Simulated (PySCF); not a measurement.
Timings for C11H16GeOSi: WP04 and PBE0

C11H16GeOSi (SMILES C[Si](C)(C)c1cc2[c]([GeH3])cccc2o1) has 30 atoms, and is taken here as neutral and with spin multiplicity 1. A run at the PBE0/6-31G* level (250 basis functions) took 38 s in PySCF, on 1 thread of an Arm Neoverse V2.

Neighbour distances include: Ge–C 1.95 Å, Si–C 1.89 to 1.91 Å, C–O 1.35 to 1.37 Å, C–C 1.36 to 1.42 Å. NMR calculation, run with PySCF 2.14.0 (with in-house routines). Settings: 6-31G* (250 functions); density fitting. WP04 took 78 s on 1 thread of an Arm Neoverse V2. Result: mean C shielding 95.4 ppm, mean H shielding 30.02 ppm, HOMO–LUMO gap 4.61 eV.

The geometry is the same as above. Single point, run with PySCF 2.14.0 (with in-house routines). Settings: 6-31G* (250 functions); density fitting. PBE0 took 38 s on 1 thread of an Arm Neoverse V2. Result: energy −2869.25847 hartree, HOMO–LUMO gap 5.50 eV, dipole 1.07 D.

Times are wall-clock times, each measured once on a host shared with other jobs, which makes it rough. The results hold for the settings shown, and need not be converged.
